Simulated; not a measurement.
# The cost of calculations on BaZnF4

The system is a crystal of composition BaZnF4. A run at the PBE0 level (12 atoms, 4×4×2 k mesh) needed 56 s, on 4 threads of an AMD EPYC 9R45 (Zen 5).

Starting cell: 12 atoms, space group Cmc2_1, edges of 7.570, 7.570 and 5.839 Å, angles of 90°, 90° and 147.8°, 14.85 Å³ per atom. Relaxations of cell and atoms, run with an electronic-structure code. Settings: no spin polarisation.

| Method | Basis | k mesh | Relaxed volume (Å³/atom) | Gap (eV) | Wall time | Hardware | Notes |
| --- | --- | --- | --- | --- | --- | --- | --- |
| PBE | PAW, 420 eV | 6×6×4 | 15.65 | 4.59 | 13 min | 1 thread, Arm Neoverse V1 | also fields on a grid |
| r²SCAN | PAW (an earlier set), 500 eV | 2×2×2 | 14.84 | 5.44 | 13 s | 4 threads, AMD EPYC 9R45 (Zen 5) |  |

No cost ratio is given, since the runs differ in hardware and settings.

Another cell: 12 atoms, space group Cmc2_1, edges of 7.555, 7.555 and 5.842 Å, angles of 90°, 90° and 147.7°, 14.84 Å³ per atom. Single point with forces, stress, DOS, Bader charges, populations and fields on a grid, computed with an electronic-structure code. Settings: plane waves to 420 eV with PAW (an earlier set); a 4×4×2 k mesh; no spin polarisation. PBE0 took 56 s on 4 threads of an AMD EPYC 9R45 (Zen 5). Result: gap 7.89 eV, pressure 1.0 GPa, largest force 0.089 eV/Å.

The PBE0 run was launched with `dft run input.yaml --threads 4 --pin off --max-ram 10240MiB --backend cpu --events-out ev --progress --plain --runs-dir out`.

Times are wall-clock times, each measured once on a shared host, where other jobs can slow it. The times of the program are those of a development build of December 2026. Gaps are read on the k mesh, which can miss the band edges. The 2×2×2 mesh is coarse, and a denser one would cost more. The results hold for the settings shown, and need not be converged.
